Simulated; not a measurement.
# The cost of calculations on C3H7Al

C3H7Al has 11 atoms, and is taken here with a charge of +1 and with spin multiplicity 2. A run at the r²SCAN-D4/def2-SVP level (95 basis functions) finished in 1.6 s, on 2 threads of an Intel Xeon Platinum 8488C (Sapphire Rapids). Every run below took under ten seconds.

Neighbour distances: Al–C 2.14 Å, C–C 1.24 to 1.42 Å, Al–H 1.56 Å, C–H 1.09 Å. No bond of normal length joins C3H5Al, H and H, which come within 0.90 Å. Single points, run with an electronic-structure code. Settings: unrestricted. Each one ran with 2 threads of an Intel Xeon Platinum 8488C (Sapphire Rapids).
- r²SCAN-D4 (def2-SVP, 95 functions; no search from other starts): 1.6 s; energy −360.27195 hartree
- HF (STO-3G, 31 functions): 0.24 s; energy −354.94041 hartree

No ratio is drawn from the two times, since the runs differ in settings. ⟨S²⟩ of the unrestricted determinant reaches 1.05, against 0.75 for a pure spin state.

The r²SCAN-D4/def2-SVP run was launched with `dft run input.yaml --threads 2 --pin off --max-ram 4350MiB --events-out events.jsonl --progress --plain --runs-dir runs`.

Times are wall-clock times, each measured once on a shared host, where other jobs can slow it. The times of the program are those of a development build of December 2026. Unless noted, its times include a search for a lower state from other starts. The results hold for the settings shown, and need not be converged.
